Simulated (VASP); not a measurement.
How long does r²SCAN take for Ca?

The system is a crystal of composition Ca. A run at the r²SCAN level (8 atoms, 4×4×1 k mesh) finished in 8.5 min in VASP, with 1 MPI rank on an Intel Xeon Platinum 8259CL (Cascade Lake). Every run below took under ten minutes.

Cell: 8 atoms, space group P4_12_12, edges of 4.561, 4.561 and 16.031 Å, angles of 90°, 41.69 Å³ per atom. Single points with forces and stress, computed with VASP 6.6.1. Settings: a 4×4×1 k mesh; no spin polarisation.

Method  Basis                Gap (eV)  Pressure (GPa)  Largest force (eV/Å)  Wall time  Hardware
PBEsol  PAW (Ca_sv), 500 eV  none      −0.6            0.048                 76 s       1 MPI rank, AMD EPYC (Zen 5)
r²SCAN  PAW (Ca_sv), 520 eV  none      0.5             0.047                 8.5 min    1 MPI rank, Intel Xeon Platinum 8259CL (Cascade Lake)

No ratio is drawn from the two times, since the runs differ in hardware and settings. The time of r²SCAN includes a first step with PBE, which took 87 s.

Each step of the r²SCAN run was launched with:
    mpirun -np 1 vasp_std > vasp.out

Each time is the wall time of a single run on a host shared with other jobs, which makes it rough. The results hold for the settings shown, and need not be converged.
